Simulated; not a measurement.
Timings for Y32N31H: r²SCAN and HSE06

The system is a supercell of composition Y32N31H with a charge of +2 per cell. A run at the HSE06 level (64 atoms, 1×1×1 shifted k mesh) took 15 s, on one NVIDIA GB200 GPU and 8 threads of an Arm Neoverse V2.

Cell: 64 atoms, edges of 9.713 Å, angles of 90°, 14.32 Å³ per atom. Single points with forces, populations and analysis of states, computed with an electronic-structure code. Settings: a 1×1×1 shifted k mesh; no spin polarisation; symmetry off. Each run used one NVIDIA GB200 GPU and 8 threads of an Arm Neoverse V2.

Method  Basis        Gap (eV)  Largest force (eV/Å)  Wall time
r²SCAN  PAW, 500 eV  1.79      0.036                 3.1 s
HSE06   PAW, 420 eV  2.44      0.092                 15 s

No ratio is drawn from the two times, since the runs differ in settings.

The HSE06 run was launched with:
    dft run in.yaml --threads 8 --pin off --max-ram 118750MiB --runs-dir r --events-out ev --progress --plain --backend cuda --devices 0, --max-vram 170GiB

Times are wall-clock times, each measured once on a host shared with other jobs, which makes it rough. Other jobs may have used the GPU too. The program was a development build of December 2026, and later builds may differ in speed. Gaps lie between the cell's highest filled and lowest empty level on the k mesh. Results belong to these settings; their convergence is not shown here.
